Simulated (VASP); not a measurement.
# BeSi2: results and run times by method

The system is a crystal of composition BeSi2. A run at the PBE0 level (6 atoms, 3×2×5 k mesh) took 5.1 min in VASP, with 1 MPI rank on an Intel Xeon Platinum 8375C (Ice Lake).

Cell: 6 atoms, space group Pnnm, edges of 4.870, 5.481 and 2.633 Å, angles of 90°, 11.71 Å³ per atom. Single points with forces and stress, run with VASP 6.6.1. Settings: plane waves to 520 eV with PAW (Be, Si); no spin polarisation. Hardware for each run: 1 MPI rank on an Intel Xeon Platinum 8375C (Ice Lake).
- PBE (7×6×13 mesh): 97 s; no gap, pressure 21.2 GPa, largest force 0.330 eV/Å
- PBE0 (3×2×5 mesh): 5.1 min; no gap, pressure 19.9 GPa, largest force 0.436 eV/Å

No cost ratio is given, since the runs differ in settings. The time of PBE0 includes a first step with PBE, which took 8.2 s.

Each step of the PBE0 run was launched with `mpirun -np 1 vasp_std > vasp.out`.

Times are wall-clock times, each measured once on a shared host, where other jobs can slow it. The 3×2×5 mesh is coarse, and a denser one would cost more. Results belong to these settings; their convergence is not shown here.
